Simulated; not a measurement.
# FeF3: results and run times by method

FeF3 has 4 atoms, and is taken here with a charge of +1 and with spin multiplicity 1. A run at the PBE0-D4/def2-TZVP level (138 basis functions) took 2.2 s, on 4 threads of an Arm Neoverse V2, building on an earlier run. Every run below took under ten seconds.

Neighbour distances: Fe–F 1.71 to 1.72 Å. Single points, run with an electronic-structure code. Settings: def2-TZVP (138 functions); no search from other starts; started from an earlier run. Each one ran with 4 threads of an Arm Neoverse V2.

| Method | Energy (hartree) | HOMO–LUMO gap (eV) | Wall time |
| --- | --- | --- | --- |
| PBE-D4 | −1562.47370 | – | 2.1 s |
| r²SCAN-D4 | −1562.81729 | 0.60 | 7.0 s |
| PBE0-D4 | −1562.39523 | 3.83 | 2.2 s |

No ratio to PBE-D4 is drawn for r²SCAN-D4 or PBE0-D4, because of a start from an earlier run.

The PBE0-D4 run was launched with `dft run in.yaml --threads 4 --pin off --events-out ev --progress --plain --max-ram 3916MiB`.

Each time is the wall time of a single run on a shared host, where other jobs can slow it. The times of the program are those of a development build of December 2026. Results belong to these settings; their convergence is not shown here.
